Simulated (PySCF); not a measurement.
# CeOCl at 2 levels of theory: results, times and hardware

CeOCl has 3 atoms, and is taken here with a charge of +1 and with spin multiplicity 1. A run at the B3LYP level (110 basis functions) finished in 5.1 s in PySCF, on 2 threads of an Intel Xeon at 2.6 GHz (Ice Lake), building on an earlier run. Every run below took under ten seconds.

Neighbour distances: Ce–Cl 2.45 Å, Ce–O 1.71 Å. Single points with forces, computed with PySCF 2.14.0. Settings: Ce def2-SVP with ECP28, O def2-SVP, Cl def2-SVP (110 functions); density fitting; started from an earlier run. Each run used 2 threads of an Intel Xeon at 2.6 GHz (Ice Lake).
- M06-L: 8.4 s; energy −1010.31961 hartree, HOMO–LUMO gap 2.08 eV
- B3LYP: 5.1 s; energy −1010.22874 hartree, HOMO–LUMO gap 4.45 eV

No cost ratio is given, because of a start from an earlier run.

The B3LYP run was launched with `OMP_NUM_THREADS=2 python run.py`.

Each time is the wall time of a single run on a shared host, where other jobs can slow it. Results belong to these settings; their convergence is not shown here.
